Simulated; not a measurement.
# What PBE and r²SCAN cost for CuTlS2

The system is a crystal of composition CuTlS2. A run at the r²SCAN level (4 atoms, 6×6×6 k mesh) took 44 s, on 4 threads of an Arm Neoverse N1.

Cell: 4 atoms, space group R-3m, edges of 7.063 Å, angles of 30.4°, 20.04 Å³ per atom. Single points with forces, stress and populations, computed with an electronic-structure code. Settings: a 6×6×6 k mesh; spin-polarised.
- PBE+U (plane waves to 420 eV with PAW; U = 7 eV on Cu): 9.3 s on 2 threads of an Arm Neoverse V2; no gap, pressure −2.0 GPa, largest force 0.069 eV/Å, net moment 0.00 μB
- r²SCAN (plane waves to 500 eV with PAW): 44 s on 4 threads of an Arm Neoverse N1; no gap, pressure −4.4 GPa, largest force 0.357 eV/Å, net moment 0.19 μB

No cost ratio is given, since the runs differ in hardware and settings.

The r²SCAN run was launched with `dft run input.yaml --threads 4 --pin off --max-ram 6144MiB --backend cpu --events-out ev --progress --plain --runs-dir out`.

Times are wall-clock times, each measured once on a shared host, where other jobs can slow it. The times of the program are those of a development build of December 2026. Some runs may not have reached the lowest state. The results hold for the settings shown, and need not be converged.
